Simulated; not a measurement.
# The cost of calculations on C5H9Ga

C5H9Ga (SMILES C#C[CH2][Ga]([CH3])[CH3]) has 15 atoms, and is taken here as neutral and with spin multiplicity 1. A run at the CCSD(T)/def2-SVP level (147 basis functions) took 2.1 min, on 2 threads of an Intel Xeon at 2.5 GHz (Skylake/Cascade Lake).

Neighbour distances: Ga–C 1.96 to 2.01 Å, C–C 1.22 to 1.44 Å, C–H 1.07 to 1.11 Å. Single points, computed with an electronic-structure code. Hardware for each run: 2 threads of an Intel Xeon at 2.5 GHz (Skylake/Cascade Lake).
- MP2 (def2-TZVPP, 329 functions; 14 frozen orbitals): 51 s; energy −2118.90388 hartree, correlation energy −1.06657 hartree
- CCSD(T) (def2-SVP, 147 functions; 14 frozen orbitals): 2.1 min; energy −2118.35335 hartree, correlation energy −0.98027 hartree

No cost ratio is given, since the runs differ in settings.

Another geometry was used too. Neighbour distances: Ga–C 2.04 to 2.08 Å, C–C 1.20 to 1.44 Å, C–H 1.05 to 1.10 Å. Single point, computed with an electronic-structure code. Settings: def2-SVP (147 functions); no search from other starts. r²SCAN-D4 took 11 s on 2 threads of an Intel Xeon at 2.5 GHz (Skylake/Cascade Lake). Result: energy −2120.20698 hartree, HOMO–LUMO gap 4.19 eV.

The CCSD(T)/def2-SVP run was launched with `dft run input.yaml --threads 2 --pin off --max-ram 5220MiB --events-out events.jsonl --progress --plain --runs-dir runs`.

Each time is the wall time of a single run on a shared host, where other jobs can slow it. The program was a development build of December 2026, and later builds may differ in speed. Unless noted, its times include a search for a lower state from other starts. Results belong to these settings; their convergence is not shown here.
